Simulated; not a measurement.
# How long does HSE06 take for B13P12?

The system is a supercell of composition B13P12 with a charge of +1 per cell. A run at the HSE06 level (25 atoms, 1×1×1 shifted k mesh) finished in 17 s, on one NVIDIA H100 GPU and 4 threads of an AMD EPYC 7R13 (Zen 3). Every run below took under a minute.

Cell: 25 atoms, edges of 6.393, 6.393 and 9.589 Å, angles of 60°, 11.08 Å³ per atom. Single points with forces, populations and analysis of states, computed with an electronic-structure code. Settings: a 1×1×1 shifted k mesh; no spin polarisation; symmetry off.
- r²SCAN (plane waves to 500 eV with PAW): 6.3 s on 4 threads of an AMD EPYC 7R13 (Zen 3); gap 1.65 eV, largest force 0.485 eV/Å
- HSE06 (plane waves to 420 eV with PAW): 17 s on one NVIDIA H100 GPU and 4 threads of an AMD EPYC 7R13 (Zen 3); largest force 0.476 eV/Å

No ratio is drawn from the two times, since the runs differ in hardware and settings. At one k point in this cell, the results of HSE06 may be off.

The HSE06 run was launched with `dft run in.yaml --threads 4 --pin off --max-ram 61750MiB --runs-dir r --events-out ev --progress --plain --backend cuda --devices 0, --max-vram 37GiB`.

Each time is the wall time of a single run on a shared host, where other jobs can slow it. Other jobs may have used the GPU too. The program was a development build of December 2026, and later builds may differ in speed. Gaps lie between the cell's highest filled and lowest empty level on the k mesh. The 1×1×1 mesh is coarse, and a denser one would cost more. The results hold for the settings shown, and need not be converged.
